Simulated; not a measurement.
# What PBE and CCSD(T) cost for BH3SeF2

BH3SeF2 (SMILES B[SeH].FF) has 7 atoms, and is taken here as neutral and with spin multiplicity 1. A run at the CCSD(T)/pcseg-1 level (84 basis functions) finished in 17 s, on 1 thread of an Intel Xeon at 2.5 GHz (Skylake/Cascade Lake). Every run below took under a minute.

Neighbour distances: B–Se 1.90 Å, F–F 1.38 Å, Se–H 1.47 Å, B–H 1.19 Å. No bond of normal length joins BH3Se and F2, which come within 2.50 Å. Single points, computed with an electronic-structure code. Settings: pcseg-1 (84 functions). Each one ran with 1 thread of an Intel Xeon at 2.5 GHz (Skylake/Cascade Lake).

| Method | Energy (hartree) | Correlation energy (hartree) | Wall time | Notes |
| --- | --- | --- | --- | --- |
| PBE-D3(BJ)-ATM | −2626.81470 | – | 3.6 s |  |
| SVWN5 | −2622.42520 | – | 1.7 s |  |
| B97M-V | −2626.85906 | – | 16 s |  |
| HF | −2624.56783 | – | 4.5 s |  |
| B3LYP | −2627.43670 | – | 6.3 s |  |
| HSE06-D3(BJ) | −2626.86464 | – | 6.3 s |  |
| PBE0 | −2626.86821 | – | 6.0 s |  |
| B2PLYP | −2626.76104 | – | 9.6 s | 12 frozen orbitals |
| MP2 | −2625.16753 | −0.59969 | 4.5 s | 12 frozen orbitals |
| RPA@PBE | −2625.47115 | −0.94276 | 6.3 s | 12 frozen orbitals |
| CCSD(T) | −2625.21555 | −0.64771 | 17 s | 12 frozen orbitals |

On like hardware and at like settings, B2PLYP took about 2.7 times as long as PBE-D3(BJ)-ATM, MP2 about 1.3 times and RPA@PBE about 1.8 times. No ratio to PBE-D3(BJ)-ATM is drawn for B3LYP, PBE0 or CCSD(T), because of different settings or possibly different loads on the hosts. MP2 gives 93 % of the correlation energy of CCSD(T). A busy host probably lengthened the run of HF.

The CCSD(T) run was launched with `dft run job.yaml --threads 1 --pin off --max-ram 2610MiB --events-out events.jsonl --progress --plain --runs-dir runs`.

Times are wall-clock times, each measured once on a shared host, where other jobs can slow it. The times of the program are those of a development build of December 2026. Unless noted, its times include a search for a lower state from other starts. The results hold for the settings shown, and need not be converged.
